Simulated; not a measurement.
# InSi3H7 at 2 levels of theory: results, times and hardware

InSi3H7 (SMILES [SiH3][SiH-][In+][SiH3]) has 11 atoms, and is taken here as neutral and with spin multiplicity 1. A run at the r²SCAN-D4/def2-SVP level (115 basis functions) needed 1.3 s, on 2 threads of an Intel Xeon 6975P-C (Granite Rapids). Every run below took under ten seconds.

Neighbour distances: In–Si 2.72 to 2.84 Å, Si–Si 2.35 Å, Si–H 1.47 to 1.54 Å. Single points, computed with an electronic-structure code. Each run used 2 threads of an Intel Xeon 6975P-C (Granite Rapids).

| Method | Basis | Energy (hartree) | HOMO–LUMO gap (eV) | Wall time | Notes |
| --- | --- | --- | --- | --- | --- |
| r²SCAN-D4 | def2-SVP (115 functions) | −1062.47678 | 2.26 | 1.3 s | no search from other starts; core potential |
| HF | STO-3G (61 functions) | −6543.66361 | – | 0.42 s |  |

No ratio is drawn from the two times, since the runs differ in settings.

The r²SCAN-D4/def2-SVP run was launched with `dft run input.yaml --threads 2 --pin off --max-ram 4350MiB --events-out events.jsonl --progress --plain --runs-dir runs`.

Each time is the wall time of a single run on a host shared with other jobs, which makes it rough. The program was a development build of December 2026, and later builds may differ in speed. Unless noted, its times include a search for a lower state from other starts. The results hold for the settings shown, and need not be converged.
